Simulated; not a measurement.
# Am2Te3: results and run times by method

The system is a crystal of composition Am2Te3. A run at the r²SCAN level (5 atoms, 8×8×8 k mesh) needed 35 s, on 4 threads of an AMD EPYC 9R45 (Zen 5).

Cell: 5 atoms, space group R-3m, edges of 11.357 Å, angles of 22.7°, 38.31 Å³ per atom. Single points with forces and stress, run with an electronic-structure code. Settings: an 8×8×8 k mesh. Each one ran with 4 threads of an AMD EPYC 9R45 (Zen 5).

| Method | Basis | Gap (eV) | Pressure (GPa) | Largest force (eV/Å) | Net moment (μB) | Wall time | Notes |
| --- | --- | --- | --- | --- | --- | --- | --- |
| PBE | PAW, 420 eV | none | −3.7 | 0.425 | – | 5.6 s | no spin polarisation |
| r²SCAN | PAW, 500 eV | none | 0.2 | 0.077 | 12.00 | 35 s | spin-polarised; also populations and fields on a grid |

No ratio is drawn from the two times, since the runs differ in settings.

The r²SCAN run was launched with `dft run input.yaml --threads 4 --pin off --max-ram 6144MiB --backend cpu --events-out ev --progress --plain --runs-dir out`.

Times are wall-clock times, each measured once on a shared host, where other jobs can slow it. The program was a development build of December 2026, and later builds may differ in speed. With spin, its times can include a search for a lower state. Some runs may not have reached the lowest state. Results belong to these settings; their convergence is not shown here.
